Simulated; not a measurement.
# In13P13H32: results and run times by method

In13P13H32 has 58 atoms, and is taken here as neutral and with spin multiplicity 3, which need not be its ground state. A run at the PBE0-D4/def2-TZVP level (1323 basis functions) needed 63 s, on one NVIDIA H100 GPU and 11 threads of an AMD EPYC 7R13 (Zen 3).

Neighbour distances: In–P 2.53 to 2.68 Å, In–H 1.74 to 1.75 Å, P–H 1.43 to 1.44 Å. Single points, run with an electronic-structure code. Settings: def2-TZVP (1323 functions); unrestricted; no search from other starts; density fitting; core potential. Hardware for each run: one NVIDIA H100 GPU and 11 threads of an AMD EPYC 7R13 (Zen 3).
- PBE-D4 (started from an earlier run): 39 s; energy −6927.22577 hartree
- PBE0-D4: 63 s; energy −6927.61447 hartree

No cost ratio is given, since the runs differ in settings.

The PBE0-D4 run was launched with `dft run in.yaml --threads 11 --pin off --events-out ev --progress --plain --max-ram 174080MiB --backend cuda --devices 0, --max-vram 75GiB`.

Each time is the wall time of a single run on a host shared with other jobs, which makes it rough. The times of the program are those of a development build of December 2026. The results hold for the settings shown, and need not be converged.
